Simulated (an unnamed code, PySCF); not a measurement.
# How long does B2GP-PLYP take for C3H8N?

C3H8N (SMILES CC(C)[NH-]) has 12 atoms, and is taken here with a charge of −1 and with spin multiplicity 1. A run at the B2GP-PLYP/def2-SVPD level (144 basis functions) took 2.2 s in the unnamed code, on 4 threads of an Arm Neoverse V1.

Neighbour distances: C–N 1.41 Å, C–C 1.53 to 1.55 Å, N–H 1.03 Å, C–H 1.10 to 1.14 Å. Single points, computed with PySCF 2.14.0 (with in-house routines). Settings: ma-def2-TZVP (188 functions); density fitting. Hardware for each run: 1 thread of an Intel Xeon Platinum 8488C (Sapphire Rapids).
- LDA (continuum solvent, acetone): energy −172.43706 hartree, HOMO–LUMO gap 2.83 eV
- B97-2: energy −173.84399 hartree, HOMO–LUMO gap 2.18 eV
- ωB97X-D3(BJ): energy −173.99803 hartree, HOMO–LUMO gap 5.57 eV

No ratio to LDA is drawn for B97-2 or ωB97X-D3(BJ), since the runs differ in settings. The highest filled level lies above zero in at least one run, where the extra charge is then held only by the finite basis.

Another geometry was used too. Neighbour distances: C–N 1.44 Å, C–C 1.53 Å, N–H 1.03 Å, C–H 1.09 to 1.10 Å. Single point, computed with the unnamed code. Settings: def2-SVPD (144 functions). B2GP-PLYP (4 frozen orbitals) took 2.2 s on 4 threads of an Arm Neoverse V1. Result: energy −173.47685 hartree.

The B2GP-PLYP/def2-SVPD run was launched with `dft run in.yaml --threads 4 --pin off --events-out ev --progress --plain --max-ram 10444MiB`.

Each time is the wall time of a single run on a shared host, where other jobs can slow it. The unnamed code was a development build of December 2026, and later builds may differ in speed. Unless noted, its times include a search for a lower state from other starts. Results belong to these settings; their convergence is not shown here.
